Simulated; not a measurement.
# Timings for CH3AlFO2: HF and r²SCAN

CH3AlFO2 has 8 atoms, and is taken here with a charge of +1 and with spin multiplicity 3, which need not be its ground state. A run at the r²SCAN-D4/def2-SVP level (89 basis functions) needed 4.2 s, on 2 threads of an Arm Neoverse V1. Every run below took under ten seconds.

Neighbour distances include: Al–O 1.60 Å, C–F 1.36 Å, C–O 1.31 Å, O–H 0.96 to 0.98 Å. No bond of normal length joins CH2FO and AlHO, which come within 2.08 Å. Single points, run with an electronic-structure code. Settings: unrestricted. Hardware for each run: 2 threads of an Arm Neoverse V1.

| Method | Basis | Energy (hartree) | Wall time | Notes |
| --- | --- | --- | --- | --- |
| r²SCAN-D4 | def2-SVP (89 functions) | −531.81271 | 4.2 s | no search from other starts |
| HF | STO-3G (32 functions) | −523.63232 | 0.25 s |  |

No cost ratio is given, since the runs differ in settings.

The r²SCAN-D4/def2-SVP run was launched with `dft run input.yaml --threads 2 --pin off --max-ram 4350MiB --events-out events.jsonl --progress --plain --runs-dir runs`.

Times are wall-clock times, each measured once on a shared host, where other jobs can slow it. The program was a development build of December 2026, and later builds may differ in speed. Unless noted, its times include a search for a lower state from other starts. Results belong to these settings; their convergence is not shown here.
